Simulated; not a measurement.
# How long does CCSD(T) take for C2H4FNaSn?

C2H4FNaSn has 9 atoms, and is taken here as neutral and with spin multiplicity 1. A run at the CCSD(T)/def2-SVP level (103 basis functions) took 14 s, on 2 threads of an Arm Neoverse V2. Every run below took under a minute.

Neighbour distances include: Na–Sn 3.06 Å, Sn–F 2.14 Å, Sn–C 2.10 Å, Na–F 2.09 Å. Single points, computed with an electronic-structure code. Settings: core potential. Each run used 2 threads of an Arm Neoverse V2.
- MP2 (def2-TZVPP, 231 functions; 8 frozen orbitals): 6.6 s; energy −553.90786 hartree, correlation energy −1.10273 hartree
- CCSD(T) (def2-SVP, 103 functions; 8 frozen orbitals): 14 s; energy −553.17291 hartree, correlation energy −0.64370 hartree

No ratio is drawn from the two times, since the runs differ in settings.

The CCSD(T)/def2-SVP run was launched with `dft run input.yaml --threads 2 --pin off --max-ram 4350MiB --events-out events.jsonl --progress --plain --runs-dir runs`.

Each time is the wall time of a single run on a shared host, where other jobs can slow it. The program was a development build of December 2026, and later builds may differ in speed. Unless noted, its times include a search for a lower state from other starts. Results belong to these settings; their convergence is not shown here.
